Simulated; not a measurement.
How long does HSE06 take for C62N2?

The system is a supercell of composition C62N2 with a charge of +1 per cell. A run at the HSE06 level (64 atoms, 1×1×1 shifted k mesh) finished in 90 s, on 7 threads of an Arm Neoverse V2. Every run below took under five minutes.

Cell: 64 atoms, edges of 7.108 Å, angles of 90°, 5.61 Å³ per atom. Single points with forces, populations and analysis of states, computed with an electronic-structure code. Settings: a 1×1×1 shifted k mesh; spin-polarised; symmetry off.

Method  Basis        Gap (eV)  Largest force (eV/Å)  Net moment (μB)  Wall time  Hardware
PBE     PAW, 420 eV  1.13      0.087                 1.00             8.3 s      1 × NVIDIA H100 + 2 threads, AMD EPYC 7R13 (Zen 3)
r²SCAN  PAW, 500 eV  1.86      0.185                 1.00             11 s       1 × NVIDIA H100 + 2 threads, AMD EPYC 7R13 (Zen 3)
HSE06   PAW, 420 eV  2.90      0.210                 1.00             90 s       7 threads, Arm Neoverse V2

No ratio to PBE is drawn for r²SCAN or HSE06, since the runs differ in hardware or settings. The gap is 1.77 eV wider with HSE06 than with PBE.

The HSE06 run was launched with:
    dft run in.yaml --threads 7 --pin off --max-ram 13300MiB --runs-dir r --events-out ev --progress --plain

Times are wall-clock times, each measured once on a shared host, where other jobs can slow it. Other jobs may have used the GPU too. The times of the program are those of a development build of December 2026. With spin, its times can include a search for a lower state. Gaps lie between the cell's highest filled and lowest empty level on the k mesh. The 1×1×1 mesh is coarse, and a denser one would cost more. Results belong to these settings; their convergence is not shown here.
